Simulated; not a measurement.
# GeH2OCl2 at 8 levels of theory: results, times and hardware

GeH2OCl2 has 6 atoms, and is taken here with a charge of −1 and with spin multiplicity 2. A run at the CCSD(T)/def2-SVP level (92 basis functions) took 44 s, on 1 thread of an Arm Neoverse V2. Every run below took under a minute.

Neighbour distances: Ge–Cl 2.36 to 2.49 Å, Ge–O 1.82 Å, Ge–H 1.58 Å, O–H 0.97 Å. Single points, computed with an electronic-structure code. Settings: def2-SVP (92 functions); unrestricted. Each one ran with 1 thread of an Arm Neoverse V2.

| Method | Energy (hartree) | Correlation energy (hartree) | Wall time | Notes |
| --- | --- | --- | --- | --- |
| PBE | −3072.57863 | – | 4.5 s |  |
| r²SCAN | −3073.26010 | – | 13 s |  |
| HF | −3069.89729 | – | 2.1 s |  |
| B3LYP | −3073.42335 | – | 6.3 s |  |
| PBE0-D4 | −3072.71480 | – | 7.2 s |  |
| ωB97M-V | −3073.16818 | – | 29 s |  |
| MP2 | −3070.57116 | −0.67387 | 2.5 s | 20 frozen orbitals |
| CCSD(T) | −3070.61500 | −0.71771 | 44 s | 20 frozen orbitals |

No ratio to PBE is drawn for the higher levels, because of different settings or searches for a lower state. MP2 gives 94 % of the correlation energy of CCSD(T).

The CCSD(T) run was launched with `dft run run.yaml --threads 1 --pin off --max-ram 3480MiB --events-out events.jsonl --progress --plain --runs-dir runs`.

Each time is the wall time of a single run on a shared host, where other jobs can slow it. The program was a development build of December 2026, and later builds may differ in speed. Unless noted, its times include a search for a lower state from other starts. The results hold for the settings shown, and need not be converged.
